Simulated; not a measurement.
# How long does CCSD(T) take for C4H10BNS?

C4H10BNS (SMILES NBC1CCSC1) has 17 atoms, and is taken here as neutral and with spin multiplicity 1. A run at the CCSD(T)/def2-SVP level (152 basis functions) finished in 37 s, on 4 threads of an Arm Neoverse V1. Every run below took under a minute.

Neighbour distances include: C–S 1.85 Å, C–C 1.53 to 1.55 Å, B–N 1.39 Å, B–C 1.60 Å. Single points, computed with an electronic-structure code. Each run used 4 threads of an Arm Neoverse V1.

| Method | Basis | Energy (hartree) | Correlation energy (hartree) | Wall time | Notes |
| --- | --- | --- | --- | --- | --- |
| MP2 | def2-TZVPP (368 functions) | −635.28002 | −1.17708 | 11 s | 11 frozen orbitals |
| CCSD(T) | def2-SVP (152 functions) | −634.76553 | −1.06093 | 37 s | 11 frozen orbitals |

No ratio is drawn from the two times, since the runs differ in settings.

Another geometry was used too. Neighbour distances include: C–S 1.83 Å, C–C 1.52 to 1.54 Å, B–N 1.37 Å, B–C 1.61 Å. Single point, computed with an electronic-structure code. Settings: def2-SVP (152 functions); no search from other starts. r²SCAN-D4 took 2.3 s on 4 threads of an Arm Neoverse V1. Result: energy −635.81762 hartree.

The CCSD(T)/def2-SVP run was launched with `dft run input.yaml --threads 4 --pin off --max-ram 7830MiB --events-out events.jsonl --progress --plain --runs-dir runs`.

Each time is the wall time of a single run on a shared host, where other jobs can slow it. The program was a development build of December 2026, and later builds may differ in speed. Unless noted, its times include a search for a lower state from other starts. Results belong to these settings; their convergence is not shown here.
